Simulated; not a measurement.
# What r²SCAN and CCSD(T) cost for CH4BIMg

CH4BIMg (SMILES C[BH][Mg][I]) has 8 atoms, and is taken here as neutral and with spin multiplicity 1. A run at the CCSD(T)/def2-SVP level (92 basis functions) finished in 42 s, on 1 thread of an AMD EPYC (Zen 3). Every run below took under a minute.

Neighbour distances include: Mg–I 2.59 Å, Mg–B 2.28 Å, B–C 1.56 Å, C–H 1.10 to 1.11 Å. Single points, run with an electronic-structure code. Settings: core potential. Each run used 1 thread of an AMD EPYC (Zen 3).

| Method | Basis | Energy (hartree) | Correlation energy (hartree) | HOMO–LUMO gap (eV) | Dipole (D) | Wall time | Notes |
| --- | --- | --- | --- | --- | --- | --- | --- |
| PBE0 | def2-TZVPD (204 functions) | −563.02441 | – | 4.55 | 3.19 | 30 s | also forces |
| MP2 | def2-TZVPP (200 functions) | −562.18215 | −0.96260 | – | – | 19 s | 7 frozen orbitals |
| CCSD(T) | def2-SVP (92 functions) | −561.50062 | −0.43052 | – | – | 42 s | 7 frozen orbitals |

No ratio to PBE0/def2-TZVPD is drawn for MP2/def2-TZVPP or CCSD(T)/def2-SVP, since the runs differ in settings.

Another geometry was used too. Neighbour distances include: Mg–I 2.64 Å, Mg–B 2.07 Å, B–C 1.57 Å, C–H 1.09 to 1.10 Å. Single point, computed with an electronic-structure code. Settings: def2-SVP (92 functions); no search from other starts; core potential. r²SCAN-D4 took 6.0 s on 1 thread of an AMD EPYC (Zen 3). Result: energy −563.08866 hartree.

The CCSD(T)/def2-SVP run was launched with `dft run input.yaml --threads 1 --pin off --max-ram 2610MiB --events-out events.jsonl --progress --plain --runs-dir runs`.

Each time is the wall time of a single run on a host shared with other jobs, which makes it rough. The times of the program are those of a development build of December 2026. Unless noted, its times include a search for a lower state from other starts. Results belong to these settings; their convergence is not shown here.
